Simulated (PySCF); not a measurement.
How long does PBE0 take for C4H9F3SSi?

C4H9F3SSi (SMILES CS[Si](C)(C)C(F)(F)F) has 18 atoms, and is taken here as neutral and with spin multiplicity 1. An NMR calculation at the PBE0/pcSseg-1 level (212 basis functions) finished in 33 s in PySCF, on 1 thread of an Arm Neoverse V1.

Neighbour distances include: Si–S 2.15 Å, C–S 1.83 Å, Si–C 1.89 to 1.96 Å, C–F 1.35 Å. NMR calculations, run with PySCF 2.14.0 (with in-house routines). Settings: pcSseg-1 (212 functions); density fitting. Each one ran with 1 thread of an Arm Neoverse V1.

Method    Mean C shielding (ppm)  Mean H shielding (ppm)  HOMO–LUMO gap (eV)  Wall time  Notes
PBE0      149.3                   30.65                   7.21                33 s
mPW1PW91  148.4                   30.59                   7.36                34 s       continuum solvent, chloroform

No ratio is drawn from the two times, since the runs differ in settings.

Each time is the wall time of a single run on a shared host, where other jobs can slow it. Results belong to these settings; their convergence is not shown here.
